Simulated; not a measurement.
# Timings for CH7BO: PBE, CCSD(T) and more

CH7BO has 10 atoms, and is taken here as neutral and with spin multiplicity 1. A run at the CCSD(T)/def2-TZVPP level (191 basis functions) needed 42 s, on 2 threads of an Arm Neoverse V1.

Neighbour distances: B–O 1.35 Å, O–H 0.96 Å, C–H 1.09 Å, B–H 1.20 Å. No bond of normal length joins BH3O and CH4, which come within 3.00 Å. Single points, run with an electronic-structure code. Each one ran with 2 threads of an Arm Neoverse V1.

| Method | Basis | Energy (hartree) | Correlation energy (hartree) | HOMO–LUMO gap (eV) | Wall time | Notes |
| --- | --- | --- | --- | --- | --- | --- |
| LDA | def2-TZVPP (191 functions) | −141.21294 | – | – | 0.90 s |  |
| PBE-D4 | def2-TZVPP (191 functions) | −142.28733 | – | – | 1.4 s |  |
| B97M-V | def2-TZVPP (191 functions) | −142.46682 | – | – | 7.5 s |  |
| r²SCAN-D4 | def2-TZVPP (191 functions) | −142.39384 | – | – | 3.0 s |  |
| HF | STO-3G (22 functions) | −139.71003 | – | – | 0.10 s |  |
| B3LYP-D4 | def2-TZVPP (191 functions) | −142.50512 | – | – | 2.2 s |  |
| PBE0-D4 | def2-TZVPP (191 functions) | −142.30689 | – | 8.50 | 2.0 s |  |
| ωB97M-V | def2-TZVPP (191 functions) | −142.40075 | – | – | 7.0 s |  |
| PBE-QIDH | def2-TZVPP (191 functions) | −142.28801 | – | – | 3.3 s | 3 frozen orbitals |
| MP2 | def2-QZVPP (381 functions) | −142.18248 | −0.58838 | – | 14 s | 3 frozen orbitals |
| RPA@PBE | def2-TZVPP (191 functions) | −142.49703 | −0.94026 | – | 3.8 s | 3 frozen orbitals |
| CCSD(T) | def2-TZVPP (191 functions) | −142.19197 | −0.60539 | – | 42 s | 3 frozen orbitals |

With matching settings and hardware, PBE-QIDH/def2-TZVPP took about 2.3 times as long as PBE-D4/def2-TZVPP, RPA@PBE/def2-TZVPP about 2.7 times and CCSD(T)/def2-TZVPP about 30 times. No ratio to PBE-D4/def2-TZVPP is drawn for MP2/def2-QZVPP, since the runs differ in settings.

The CCSD(T)/def2-TZVPP run was launched with `dft run in.yaml --threads 2 --pin off --events-out ev --progress --plain --max-ram 4352MiB`.

Times are wall-clock times, each measured once on a host shared with other jobs, which makes it rough. The times of the program are those of a development build of December 2026. Unless noted, its times include a search for a lower state from other starts. Results belong to these settings; their convergence is not shown here.
